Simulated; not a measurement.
# What HF and r²SCAN cost for Si2NH3IF

Si2NH3IF (SMILES F[SiH]=N[SiH2]I) has 8 atoms, and is taken here as neutral and with spin multiplicity 1. A run at the r²SCAN-D4/def2-SVP level (105 basis functions) needed 2.2 s, on 2 threads of an Arm Neoverse V1. Every run below took under ten seconds.

Neighbour distances: Si–I 2.49 Å, Si–F 1.60 Å, Si–N 1.61 to 1.71 Å, Si–H 1.44 to 1.45 Å. Single points, computed with an electronic-structure code. Hardware for each run: 2 threads of an Arm Neoverse V1.

| Method | Basis | Energy (hartree) | Wall time | Notes |
| --- | --- | --- | --- | --- |
| r²SCAN-D4 | def2-SVP (105 functions) | −1032.86601 | 2.2 s | no search from other starts; core potential |
| HF | STO-3G (58 functions) | −7575.43011 | 0.54 s |  |

No ratio is drawn from the two times, since the runs differ in settings.

The r²SCAN-D4/def2-SVP run was launched with `dft run input.yaml --threads 2 --pin off --max-ram 4350MiB --events-out events.jsonl --progress --plain --runs-dir runs`.

Each time is the wall time of a single run on a shared host, where other jobs can slow it. The times of the program are those of a development build of December 2026. Unless noted, its times include a search for a lower state from other starts. Results belong to these settings; their convergence is not shown here.
